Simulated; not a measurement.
# Timings for C2H5N: HF and r²SCAN

C2H5N (SMILES [CH2]C[NH-]) has 8 atoms, and is taken here with a charge of −1 and with spin multiplicity 2. A run at the r²SCAN-D4/def2-SVPD level (100 basis functions) took 7.5 s, on 2 threads of an Intel Xeon at 2.5 GHz (Skylake/Cascade Lake). Every run below took under ten seconds.

Neighbour distances: C–N 1.42 Å, C–C 1.51 Å, N–H 1.03 Å, C–H 1.09 to 1.12 Å. Single points, run with an electronic-structure code. Settings: unrestricted. Hardware for each run: 2 threads of an Intel Xeon at 2.5 GHz (Skylake/Cascade Lake).

| Method | Basis | Energy (hartree) | Wall time | Notes |
| --- | --- | --- | --- | --- |
| r²SCAN-D4 | def2-SVPD (100 functions) | −133.69449 | 7.5 s | no search from other starts |
| HF | STO-3G (20 functions) | −131.13497 | 1.4 s |  |

No ratio is drawn from the two times, since the runs differ in settings.

The r²SCAN-D4/def2-SVPD run was launched with `dft run input.yaml --threads 2 --pin off --max-ram 4350MiB --events-out events.jsonl --progress --plain --runs-dir runs`.

Each time is the wall time of a single run on a host shared with other jobs, which makes it rough. The program was a development build of December 2026, and later builds may differ in speed. Unless noted, its times include a search for a lower state from other starts. The results hold for the settings shown, and need not be converged.
